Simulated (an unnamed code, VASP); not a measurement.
TiS: results and run times by method

The system is a crystal of composition TiS. A relaxation of cell and atoms at the HSE06 level (2 atoms, 4×4×4 k mesh) needed 82 s in the unnamed code, on one NVIDIA H100 GPU and 2 threads of an AMD EPYC 7R13 (Zen 3).

Cell: 2 atoms, space group F-43m, edges of 4.187 Å, angles of 60°, 25.96 Å³ per atom. Single points with forces and stress, run with the unnamed code. Settings: no spin polarisation.

Method    Basis        k mesh  Gap (eV)  Pressure (GPa)  Wall time  Hardware                                                      Notes
PBE+U     PAW, 420 eV  6×6×6   none      −8.2            1.4 s      2 threads, Intel Xeon Platinum 8223CL (Skylake/Cascade Lake)  U = 6 eV on Ti
HF        PAW, 420 eV  4×4×4   none      −15.1           33 s       1 × NVIDIA H100 + 2 threads, AMD EPYC 7R13 (Zen 3)
r²SCAN0   PAW, 500 eV  4×4×4   none      −16.2           28 s       1 × NVIDIA H100 + 2 threads, AMD EPYC 7R13 (Zen 3)
r²SCAN50  PAW, 500 eV  4×4×4   none      −18.1           47 s       1 × NVIDIA H100 + 2 threads, AMD EPYC 7R13 (Zen 3)
r²SCANh   PAW, 500 eV  4×4×4   none      −15.4           13 s       1 × NVIDIA H100 + 2 threads, AMD EPYC 7R13 (Zen 3)

No ratio to PBE+U is drawn for r²SCAN0, r²SCAN50 or r²SCANh, since the runs differ in hardware and settings.

The cell is the same as above. Single points, run with VASP 6.6.1. Settings: no spin polarisation.

Method    Basis                   k mesh  Gap (eV)  Pressure (GPa)  Notes
PBE+U     PAW (S, Ti_sv), 520 eV  6×6×6   none      −10.7           U = 6 eV on Ti
r²SCAN50  PAW (S, Ti_sv), 440 eV  4×4×4   none      −19.1

The starting cell is the same as above. Relaxation of cell and atoms, run with the unnamed code. Settings: plane waves to 420 eV with PAW; a 4×4×4 k mesh; no spin polarisation. HSE06 took 82 s on one NVIDIA H100 GPU and 2 threads of an AMD EPYC 7R13 (Zen 3). Result: relaxed volume 19.68 Å³/atom, no gap.

Each step of the r²SCAN50 (VASP) run was launched with:
    mpirun -np 1 vasp_std > vasp.out

Times are wall-clock times, each measured once on a shared host, where other jobs can slow it. Other jobs may have used the GPU too. The times of the unnamed code are those of a development build of December 2026. The 4×4×4 mesh is coarse, and a denser one would cost more. Results belong to these settings; their convergence is not shown here.
